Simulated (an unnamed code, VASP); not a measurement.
# How long does HSE06 take for CaSi11N15?

The system is a supercell of composition CaSi11N15 with a charge of +1 per cell. A run at the HSE06 level (27 atoms, 1×1×1 shifted k mesh) needed 3.3 s in the unnamed code, on 8 threads of an AMD EPYC 9R45 (Zen 5), building on an earlier run.

Cell: 27 atoms, edges of 7.663, 7.663 and 5.852 Å, angles of 90°, 90° and 120°, 11.02 Å³ per atom. Single points with forces, run with the unnamed code. Settings: a 1×1×1 shifted k mesh; no spin polarisation. Hardware for each run: 8 threads of an AMD EPYC 9R45 (Zen 5).

| Method | Basis | Gap (eV) | Largest force (eV/Å) | Wall time | Notes |
| --- | --- | --- | --- | --- | --- |
| PBE | PAW (an earlier set), 550 eV | 3.37 | 0.012 | 0.90 s |  |
| r²SCAN | PAW (an earlier set), 500 eV | 3.76 | 0.410 | 1.1 s |  |
| HSE06 | PAW (an earlier set), 420 eV | 4.71 | 0.448 | 3.3 s | started from an earlier run; also populations and analysis of states |

No ratio to PBE is drawn for r²SCAN or HSE06, since the runs differ in settings.

The cell is the same as above. Single points with forces and stress, run with VASP 6.6.1. Settings: no spin polarisation.

| Method | Basis | k mesh | Largest force (eV/Å) | Hardware | Notes |
| --- | --- | --- | --- | --- | --- |
| PBE | PAW (Ca_sv, N, Si), 520 eV | 1×1×1 | 1.085 | 1 MPI rank, AMD EPYC (Zen 5) |  |
| r²SCAN | PAW (Ca_sv, N, Si), 580 eV | 1×1×1 shifted | 0.482 | 1 MPI rank, Intel Xeon | symmetry off |
| HSE06 | PAW (Ca_sv, N, Si), 520 eV | 1×1×1 shifted | 0.460 | 1 MPI rank, Intel Xeon | PRECFOCK = Fast; symmetry off |

The HSE06 (unnamed code) run was launched with `dft run input.yaml --threads 8 --pin off --max-ram 18841MiB --backend cpu --events-out ev --progress --plain --runs-dir out`.

Times are wall-clock times, each measured once on a host shared with other jobs, which makes it rough. The unnamed code was a development build of December 2026, and later builds may differ in speed. Gaps lie between the cell's highest filled and lowest empty level on the k mesh. The 1×1×1 mesh is coarse, and a denser one would cost more. Results belong to these settings; their convergence is not shown here.
